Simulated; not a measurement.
# How long does PBE-QIDH take for C2H4SSi?

C2H4SSi has 8 atoms, and is taken here with a charge of +1 and with spin multiplicity 2. A run at the PBE-QIDH/aug-cc-pVTZ level (284 basis functions) took 4.9 min, on 2 threads of an Arm Neoverse V1. Every run below took under ten minutes.

Neighbour distances include: Si–S 2.11 Å, C–S 1.79 Å, Si–C 1.81 Å, C–C 1.32 Å. Single points, run with an electronic-structure code. Settings: def2-mTZVPP (112 functions). Each run used 2 threads of an Arm Neoverse V1.

| Method | Energy (hartree) | Wall time | Notes |
| --- | --- | --- | --- |
| LDA | −762.71483 | 1.9 s | unrestricted |
| wPBEh | −765.66555 | 6.0 s | restricted open-shell |

No ratio is drawn from the two times, since the runs differ in settings.

Another geometry was used too. Neighbour distances include: Si–S 2.06 Å, C–S 1.72 Å, Si–C 1.81 Å, C–C 1.28 Å. The geometry need not be a minimum. Single point with forces, run with an electronic-structure code. Settings: aug-cc-pVTZ (284 functions); unrestricted. PBE-QIDH (12 frozen orbitals) took 4.9 min on 2 threads of an Arm Neoverse V1. Result: energy −765.44933 hartree.

The PBE-QIDH/aug-cc-pVTZ run was launched with `dft run in.yaml --threads 2 --pin off --events-out ev --progress --plain --max-ram 4352MiB`.

Times are wall-clock times, each measured once on a shared host, where other jobs can slow it. The program was a development build of December 2026, and later builds may differ in speed. Unless noted, its times include a search for a lower state from other starts. The results hold for the settings shown, and need not be converged.
